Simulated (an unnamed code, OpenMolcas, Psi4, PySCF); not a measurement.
# The cost of calculations on PO2

PO2 has 3 atoms, and is taken here with a charge of +1 and with spin multiplicity 1.

Neighbour distances: P–O 1.46 Å. Single points, run with the unnamed code. Settings: STO-3G (19 functions). Each run used 1 thread of an Arm Neoverse V2.

| Method | Energy (hartree) | Correlation energy (hartree) | Wall time | Notes |
| --- | --- | --- | --- | --- |
| PBE | −485.14754 | – | 0.95 s |  |
| revPBE | −485.36975 | – | 0.93 s |  |
| r²SCAN | −485.39058 | – | 2.0 s |  |
| HF | −484.15282 | – | 0.12 s |  |
| B3LYP | −485.42501 | – | 0.81 s |  |
| PBE0 | −485.17178 | – | 0.77 s |  |
| ωB97M-V | −485.47274 | – | 12 s |  |
| B2PLYP | −485.14242 | – | 1.1 s | 7 frozen orbitals |
| MP2 | −484.40906 | −0.25624 | 0.22 s | 7 frozen orbitals |
| RPA@PBE | −484.50982 | −0.39715 | 1.5 s | 7 frozen orbitals |
| CCSD(T) | −484.42361 | −0.27079 | 0.24 s | 7 frozen orbitals |
| CCSDT | −484.42289 | −0.27008 | 0.44 s | 7 frozen orbitals |
| CCSDT(Q) | −484.42585 | −0.27303 | 0.65 s | 7 frozen orbitals |
| CCSDTQ | −484.42456 | −0.27175 | 9.6 s | 7 frozen orbitals |
| full CI | −484.42512 | – | 1.1 s | 7 frozen orbitals |

With matching settings and hardware, ωB97M-V took about 5.9 times as long as r²SCAN, and B2PLYP about 0.56 times. A ratio under one can come from fewer iterations or a quieter host. No ratio to r²SCAN is drawn for the other higher levels, because of different settings, searches for a lower state or a very short run. CCSDTQ lies 0.95 millihartree below CCSD(T).

The geometry is the same as above. Single points, run with PySCF 2.14.0. Settings: STO-6G (19 functions). Each run used 1 thread of an Arm Neoverse V1.

| Method | Energy (hartree) | Correlation energy (hartree) | HOMO–LUMO gap (eV) | Notes |
| --- | --- | --- | --- | --- |
| PBE | −489.22299 | – | 1.21 |  |
| r²SCAN | −489.47201 | – | 1.56 |  |
| PBE0 | −489.23729 | – | 3.79 |  |
| B2PLYP | −489.20736 | – | – | 7 frozen orbitals |
| MP2 | −488.45257 | −0.25631 | – | 7 frozen orbitals |
| CISD | −488.41777 | −0.22151 | – | 7 frozen orbitals |
| CCSD(T) | −488.46796 | −0.27169 | – | 7 frozen orbitals |
| CCSDTQ | −488.46899 | −0.27273 | – | 7 frozen orbitals |

CCSDTQ lies 1.03 millihartree below CCSD(T).

The geometry is the same as above. Single points, run with OpenMolcas 26.06. Settings: STO-3G (19 functions). Hardware for each run: 1 thread of an Arm Neoverse V1.

| Method | Energy (hartree) | Correlation energy (hartree) | HOMO–LUMO gap (eV) | Notes |
| --- | --- | --- | --- | --- |
| PBE | −485.14753 | – | 1.22 |  |
| r²SCAN | −485.39063 | – | 1.61 |  |
| HF | −484.15282 | – | 11.92 |  |
| B3LYP | −485.42500 | – | 3.34 |  |
| B2PLYP | −485.14241 | – | – | 7 frozen orbitals |
| MP2 | −484.40906 | −0.25624 | – | 7 frozen orbitals |
| CISD | −484.37390 | −0.22109 | – | 7 frozen orbitals |

Another geometry was used too. Neighbour distances: P–O 1.41 Å. Single points, computed with Psi4 1.11.

| Method | Basis | Energy (hartree) | Correlation energy (hartree) | HOMO–LUMO gap (eV) | Hardware | Notes |
| --- | --- | --- | --- | --- | --- | --- |
| r²SCAN | cc-pVTZ (94 functions) | −491.37510 | – | 5.01 | 1 thread, Intel Xeon Platinum 8581C (Emerald Rapids) |  |
| PBE0 | def2-SVP (46 functions) | −490.85848 | – | 7.28 | 1 thread, AMD EPYC 9R45 (Zen 5) |  |
| MP2 | def2-TZVP (99 functions) | −490.75180 | −0.60438 | – | 1 thread, AMD EPYC 9R45 (Zen 5) | 7 frozen orbitals |
| MP4 | 6-311+G** (74 functions) | −490.64477 | −0.55940 | – | 1 thread, AMD EPYC 7B13 (Zen 3) | 7 frozen orbitals |
| CCSD | 6-311+G** (74 functions) | −490.60033 | −0.51497 | – | 1 thread, Intel Xeon 6975P-C (Granite Rapids) | 7 frozen orbitals |

No ratio to r²SCAN/cc-pVTZ is drawn for the higher levels, since the runs differ in hardware and settings.

The CCSD/6-311+G** run was launched with `psi4 --qcschema o2p.json -n 1 --memory 1600MB`.

Times are wall-clock times, each measured once on a shared host, where other jobs can slow it. The unnamed code was a development build of December 2026, and later builds may differ in speed. Unless noted, its times include a search for a lower state from other starts. The results hold for the settings shown, and need not be converged.
